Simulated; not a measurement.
How long does PBE0 take for C30H12S10?

C30H12S10 (SMILES c1cc2sc(-c3cc4sc(-c5cc6sc(-c7cc8sc(-c9cc%10sccc%10s9)cc8s7)cc6s5)cc4s3)cc2s1) has 52 atoms, and is taken here as neutral and with spin multiplicity 3, which need not be its ground state. A run at the PBE0-D4/def2-SVP level (660 basis functions) finished in 22 s, on one NVIDIA H100 GPU and 2 threads of an AMD EPYC 7R13 (Zen 3). Every run below took under a minute.

Neighbour distances: C–S 1.73 to 1.77 Å, C–C 1.38 to 1.44 Å, C–H 1.09 Å. Single points, run with an electronic-structure code. Settings: def2-SVP (660 functions); unrestricted; no search from other starts; density fitting. Each run used one NVIDIA H100 GPU and 2 threads of an AMD EPYC 7R13 (Zen 3).

Method   Energy (hartree)  Wall time  Notes
PBE-D4   −5127.24621       17 s       started from an earlier run
PBE0-D4  −5127.59501       22 s

No ratio is drawn from the two times, since the runs differ in settings.

The PBE0-D4 run was launched with:
    dft run in.yaml --threads 2 --pin off --events-out ev --progress --plain --max-ram 32768MiB --backend cuda --devices 0, --max-vram 18GiB

Each time is the wall time of a single run on a host shared with other jobs, which makes it rough. Other jobs may have used the GPU too. The program was a development build of December 2026, and later builds may differ in speed. Results belong to these settings; their convergence is not shown here.
